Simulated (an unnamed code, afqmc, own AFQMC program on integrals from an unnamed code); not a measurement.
# How long does CCSDT(Q) take for NH2Cl?

NH2Cl has 4 atoms, and is taken here as neutral and with spin multiplicity 3, which need not be its ground state. A run at the CCSDT(Q)/cc-pVDZ level (42 basis functions) needed 27 s in the unnamed code, on 1 thread of an Arm Neoverse V2.

Neighbour distances: Cl–H 1.33 Å, N–H 1.04 Å. No bond of normal length joins HCl and NH, which come within 1.33 Å. The geometry need not be a minimum. Single points, computed with the unnamed code.

| Method | Basis | Energy (hartree) | Correlation energy (hartree) | Dipole (D) | Wall time | Hardware | Notes |
| --- | --- | --- | --- | --- | --- | --- | --- |
| PBE | cc-pVDZ (42 functions) | −515.76743 | – | – | 2.0 s | 1 thread, Arm Neoverse V2 | unrestricted |
| r²SCAN | cc-pVDZ (42 functions) | −515.96878 | – | 2.82 | 2.0 s | 1 thread, Arm Neoverse V2 | unrestricted; also forces |
| HF | cc-pVDZ (42 functions) | −515.02639 | – | – | 0.33 s | 1 thread, Arm Neoverse V2 | unrestricted |
| B3LYP | cc-pVDZ (42 functions) | −516.04166 | – | – | 1.0 s | 1 thread, Arm Neoverse V2 | unrestricted |
| BHLYP | cc-pVDZ (42 functions) | −515.99710 | – | – | 1.0 s | 1 thread, Arm Neoverse V2 | unrestricted |
| ωB97M-V | cc-pVDZ (42 functions) | −515.96913 | – | 2.97 | 5.5 s | 1 thread, Arm Neoverse V2 | unrestricted; also forces |
| PBE-QIDH | cc-pVDZ (42 functions) | −515.68441 | – | – | 1.3 s | 1 thread, Arm Neoverse V2 | 6 frozen orbitals; unrestricted |
| MP2 | cc-pVDZ (42 functions) | −515.29015 | −0.26376 | – | 0.55 s | 1 thread, Arm Neoverse V2 | 6 frozen orbitals; unrestricted; also forces |
| RPA@PBE | cc-pVDZ (42 functions) | −515.46858 | −0.46841 | – | 2.6 s | 1 thread, Arm Neoverse V2 | 6 frozen orbitals; unrestricted |
| SC-NEVPT2(4,4) | cc-pVDZ (42 functions) | −515.29130 | – | – | 0.66 s | 1 thread, Arm Neoverse V2 | frozen core; restricted open-shell |
| CCSD(T) | cc-pVDZ (42 functions) | −515.33001 | −0.30362 | – | 3.4 s | 1 thread, Arm Neoverse V2 | 6 frozen orbitals; unrestricted; also forces |
| CCSD(T) | cc-pVTZ (92 functions) | −515.46325 | −0.40623 | – | 8.0 s | 1 × NVIDIA H100 + 2 threads, AMD EPYC 7R13 (Zen 3) | 6 frozen orbitals; unrestricted; also forces |
| BCCD(T) | cc-pVDZ (42 functions) | −515.33003 | −0.30364 | – | 1.5 s | 1 thread, Arm Neoverse V2 | 6 frozen orbitals; unrestricted |
| CCSDT(Q) | cc-pVDZ (42 functions) | −515.33121 | −0.30482 | – | 27 s | 1 thread, Arm Neoverse V2 | 6 frozen orbitals; unrestricted |

No ratio to PBE/cc-pVDZ is drawn for the higher levels, because of different hardware or settings or searches for a lower state. CCSDT(Q)/cc-pVDZ lies 1.20 millihartree below CCSD(T)/cc-pVDZ.

Another geometry was used too. Neighbour distances: Cl–H 1.61 Å, N–H 1.04 Å. The geometry need not be a minimum. Single point, run with afqmc (an in-house AFQMC program). Settings: cc-pVTZ (92 functions); unrestricted; 14 correlated electrons; integrals made beforehand. AFQMC/HF (phaseless, with the HF trial state; statistical error 0.99 millihartree) result: energy −515.45282 hartree.

The CCSDT(Q)/cc-pVDZ run was launched with `dft run in.yaml --threads 1 --pin off --events-out ev --progress --plain --max-ram 2393MiB`.

Times are wall-clock times, each measured once on a shared host, where other jobs can slow it. Other jobs may have used the GPU too. The unnamed code was a development build of December 2026, and later builds may differ in speed. Unless noted, its times include a search for a lower state from other starts. The results hold for the settings shown, and need not be converged.
